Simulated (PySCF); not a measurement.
What PBE0 and B3LYP cost for C4H12AlF2NO

C4H12AlF2NO (SMILES C[N+](C)([AlH3-])COC(F)F) has 21 atoms, and is taken here as neutral and with spin multiplicity 1. An NMR calculation at the B3LYP/pcSseg-1 level (220 basis functions) finished in 37 s in PySCF, on 1 thread of an Arm Neoverse V1. Every run below took under a minute.

Neighbour distances include: Al–N 2.10 Å, C–F 1.33 to 1.35 Å, C–O 1.36 to 1.41 Å, C–N 1.45 to 1.47 Å. NMR calculations, computed with PySCF 2.14.0 (with in-house routines). Settings: pcSseg-1 (220 functions); density fitting. Each one ran with 1 thread of an Arm Neoverse V1.

Method  Mean C shielding (ppm)  Mean H shielding (ppm)  HOMO–LUMO gap (eV)  Wall time  Notes
B3LYP   106.5                   27.86                   7.62                37 s
PBE0    113.1                   27.71                   8.33                41 s       continuum solvent, dichloromethane

No ratio is drawn from the two times, since the runs differ in settings.

Times are wall-clock times, each measured once on a shared host, where other jobs can slow it. Results belong to these settings; their convergence is not shown here.
